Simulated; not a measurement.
# What revPBE and PBE0 cost for Si2H5O2Br

Si2H5O2Br has 10 atoms, and is taken here with a charge of +1 and with spin multiplicity 2. A run at the PBE0/def2-SVPD level (175 basis functions) took 3.5 min, on 2 threads of an AMD EPYC (Zen 3).

Neighbour distances: Si–Br 2.23 Å, Si–O 1.64 to 1.66 Å, Si–H 1.47 to 1.49 Å, O–H 0.96 Å. Single point, computed with an electronic-structure code. Settings: def2-SVPD (175 functions); unrestricted. PBE0 took 3.5 min on 2 threads of an AMD EPYC (Zen 3). Result: energy −3305.08056 hartree.

Another geometry was used too. Neighbour distances: Si–Br 2.23 Å, Si–O 1.43 to 1.87 Å, Si–H 1.43 to 1.58 Å, O–H 0.80 Å. The geometry need not be a minimum. Single point, run with an electronic-structure code. Settings: def2-TZVPP (264 functions); unrestricted. revPBE-D3(BJ)-ATM took 29 s on 4 threads of an AMD EPYC 7B13 (Zen 3). Result: energy −3306.00985 hartree.

The PBE0/def2-SVPD run was launched with `dft run input.yaml --threads 2 --pin off --max-ram 4350MiB --events-out events.jsonl --progress --plain --runs-dir runs`.

Each time is the wall time of a single run on a shared host, where other jobs can slow it. The program was a development build of December 2026, and later builds may differ in speed. Unless noted, its times include a search for a lower state from other starts. Results belong to these settings; their convergence is not shown here.
